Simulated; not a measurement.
What r²SCAN and CCSD(T) cost for C5H7NS

C5H7NS (SMILES NC1=CC=C(S)C1) has 14 atoms, and is taken here as neutral and with spin multiplicity 1. A run at the CCSD(T)/def2-SVP level (137 basis functions) finished in 57 s, on 2 threads of an Arm Neoverse V1. Every run below took under a minute.

Neighbour distances include: C–S 1.76 Å, C–N 1.38 Å, C–C 1.37 to 1.52 Å, S–H 1.37 Å. Single points, run with an electronic-structure code. Each run used 2 threads of an Arm Neoverse V1.

Method   Basis                       Energy (hartree)  Correlation energy (hartree)  Wall time  Notes
MP2      def2-TZVPP (326 functions)  −646.64724        −1.18926                      25 s       11 frozen orbitals
CCSD(T)  def2-SVP (137 functions)    −646.10580        −1.06039                      57 s       11 frozen orbitals

No ratio is drawn from the two times, since the runs differ in settings.

Another geometry was used too. Neighbour distances include: C–S 1.76 Å, C–N 1.38 Å, C–C 1.34 to 1.50 Å, S–H 1.33 Å. Single point, run with an electronic-structure code. Settings: def2-SVP (137 functions); no search from other starts. r²SCAN-D4 took 5.1 s on 2 threads of an Arm Neoverse V1. Result: energy −647.17532 hartree, HOMO–LUMO gap 3.16 eV.

The CCSD(T)/def2-SVP run was launched with:
    dft run input.yaml --threads 2 --pin off --max-ram 5220MiB --events-out events.jsonl --progress --plain --runs-dir runs

Each time is the wall time of a single run on a shared host, where other jobs can slow it. The times of the program are those of a development build of December 2026. Unless noted, its times include a search for a lower state from other starts. Results belong to these settings; their convergence is not shown here.
